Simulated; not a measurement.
# The cost of calculations on C3HS

C3HS has 5 atoms, and is taken here as neutral and with spin multiplicity 2. A run at the CCSD(T)/def2-TZVPP level (149 basis functions) needed 76 s, on 2 threads of an Arm Neoverse V1. Every run below took under five minutes.

Neighbour distances: C–S 1.55 Å, C–C 1.23 to 1.31 Å, C–H 1.07 Å. Single points, computed with an electronic-structure code. Settings: def2-TZVPP (149 functions); unrestricted. Hardware for each run: 2 threads of an Arm Neoverse V1.
- PBE-D4: 9.5 s; energy −512.72384 hartree
- r²SCAN-D4: 25 s; energy −512.93955 hartree
- B3LYP-D4: 17 s; energy −513.05794 hartree
- PBE0-D4: 9.5 s; energy −512.74903 hartree
- ωB97M-V: 37 s; energy −512.96162 hartree
- CCSD(T) (8 frozen orbitals): 76 s; energy −512.28948 hartree, correlation energy −0.64086 hartree

No ratio to PBE-D4 is drawn for the higher levels, because of different settings or searches for a lower state. ⟨S²⟩ of the unrestricted determinant reaches 1.45, against 0.75 for a pure spin state. The T1 diagnostic reaches 0.066, so coupled cluster is less dependable here than usual.

The CCSD(T) run was launched with `dft run in.yaml --threads 2 --pin off --events-out ev --progress --plain --max-ram 4352MiB`.

Times are wall-clock times, each measured once on a shared host, where other jobs can slow it. The times of the program are those of a development build of December 2026. Unless noted, its times include a search for a lower state from other starts. Results belong to these settings; their convergence is not shown here.
